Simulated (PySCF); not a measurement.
# The cost of calculations on C7H6FO

C7H6FO (SMILES OC[C-]1C=C=CC(F)=C1) has 15 atoms, and is taken here with a charge of −1 and with spin multiplicity 1. A run at the ωB97X-D3(BJ)/ma-def2-SVP level (192 basis functions) took 19 s in PySCF, on 1 thread of an Intel Xeon Platinum 8259CL (Cascade Lake). Every run below took under a minute.

Neighbour distances include: C–F 1.37 Å, C–O 1.43 Å, C–C 1.39 to 1.50 Å, O–H 0.96 Å. Single points, run with PySCF 2.14.0 (with in-house routines). Settings: density fitting. Each run used 1 thread of an Intel Xeon Platinum 8259CL (Cascade Lake).

| Method | Basis | Energy (hartree) | HOMO–LUMO gap (eV) | Wall time | Notes |
| --- | --- | --- | --- | --- | --- |
| M06-2X | 6-31G* (138 functions) | −445.16177 | 6.18 | 32 s |  |
| ωB97X-D3(BJ) | ma-def2-SVP (192 functions) | −445.31403 | 9.07 | 19 s | continuum solvent, water |

No ratio is drawn from the two times, since the runs differ in settings.

Each time is the wall time of a single run on a host shared with other jobs, which makes it rough. The results hold for the settings shown, and need not be converged.
